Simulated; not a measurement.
# Si2H3F2 at 6 levels of theory: results, times and hardware

Si2H3F2 (SMILES F[SiH](F)[SiH2+]) has 7 atoms, and is taken here with a charge of +1 and with spin multiplicity 1. A run at the CCSD(T)/def2-TZVPP level (188 basis functions) took 59 s, on 2 threads of an Arm Neoverse V1. Every run below took under five minutes.

Neighbour distances: Si–Si 2.42 Å, Si–F 1.57 Å, Si–H 1.47 to 1.48 Å. Single points, computed with an electronic-structure code. Settings: def2-TZVPP (188 functions). Hardware for each run: 2 threads of an Arm Neoverse V1.
- PBE-D4: 2.0 s; energy −779.87381 hartree
- r²SCAN-D4: 4.7 s; energy −780.22717 hartree
- B3LYP-D4: 3.3 s; energy −780.41593 hartree
- PBE0-D4: 3.1 s; energy −779.92930 hartree, HOMO–LUMO gap 4.90 eV
- ωB97M-V: 10 s; energy −780.27256 hartree
- CCSD(T) (12 frozen orbitals): 59 s; energy −779.17596 hartree, correlation energy −0.75442 hartree

With matching settings and hardware, r²SCAN-D4 took about 2.3 times as long as PBE-D4, ωB97M-V about 4.9 times and CCSD(T) about 29 times.

The CCSD(T) run was launched with `dft run in.yaml --threads 2 --pin off --events-out ev --progress --plain --max-ram 4352MiB`.

Times are wall-clock times, each measured once on a host shared with other jobs, which makes it rough. The times of the program are those of a development build of December 2026. Unless noted, its times include a search for a lower state from other starts. The results hold for the settings shown, and need not be converged.
